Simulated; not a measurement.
What PBE and PBE0 cost for CAlCl2NO

CAlCl2NO has 6 atoms, and is taken here as neutral and with spin multiplicity 3, which need not be its ground state. A run at the PBE0-D4/def2-TZVP level (204 basis functions) needed 50 s, on 4 threads of an Intel Xeon at 2.5 GHz.

Neighbour distances: Al–Cl 2.09 Å, Al–N 1.76 Å, C–O 1.18 Å, C–N 1.21 Å. Single points, computed with an electronic-structure code. Settings: def2-TZVP (204 functions); unrestricted; no search from other starts. Hardware for each run: 4 threads of an Intel Xeon at 2.5 GHz.

Method     Energy (hartree)  Wall time  Notes
PBE-D4     −1330.34054       14 s       started from an earlier run
r²SCAN-D4  −1330.85271       33 s       started from an earlier run
PBE0-D4    −1330.40974       50 s

No ratio to PBE-D4 is drawn for r²SCAN-D4 or PBE0-D4, because of different settings or a start from an earlier run.

The PBE0-D4 run was launched with:
    dft run in.yaml --threads 4 --pin off --events-out ev --progress --plain --max-ram 4787MiB

Each time is the wall time of a single run on a shared host, where other jobs can slow it. The times of the program are those of a development build of December 2026. Results belong to these settings; their convergence is not shown here.
